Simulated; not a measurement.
# C4H6FNO at 2 levels of theory: results, times and hardware

C4H6FNO (SMILES FCC1=NCOC1) has 13 atoms, and is taken here as neutral and with spin multiplicity 1. A run at the r²SCAN-D4/def2-SVP level (128 basis functions) finished in 2.3 s, on 2 threads of an Arm Neoverse V2. Every run below took under ten seconds.

Neighbour distances include: C–F 1.37 Å, C–O 1.41 to 1.43 Å, C–N 1.26 to 1.43 Å, C–C 1.49 to 1.51 Å. Single points, run with an electronic-structure code. Each one ran with 2 threads of an Arm Neoverse V2.

| Method | Basis | Energy (hartree) | Wall time | Notes |
| --- | --- | --- | --- | --- |
| r²SCAN-D4 | def2-SVP (128 functions) | −385.32172 | 2.3 s | no search from other starts |
| HF | STO-3G (41 functions) | −378.71418 | 0.20 s |  |

No ratio is drawn from the two times, since the runs differ in settings.

The r²SCAN-D4/def2-SVP run was launched with `dft run input.yaml --threads 2 --pin off --max-ram 4350MiB --events-out events.jsonl --progress --plain --runs-dir runs`.

Times are wall-clock times, each measured once on a shared host, where other jobs can slow it. The program was a development build of December 2026, and later builds may differ in speed. Unless noted, its times include a search for a lower state from other starts. The results hold for the settings shown, and need not be converged.
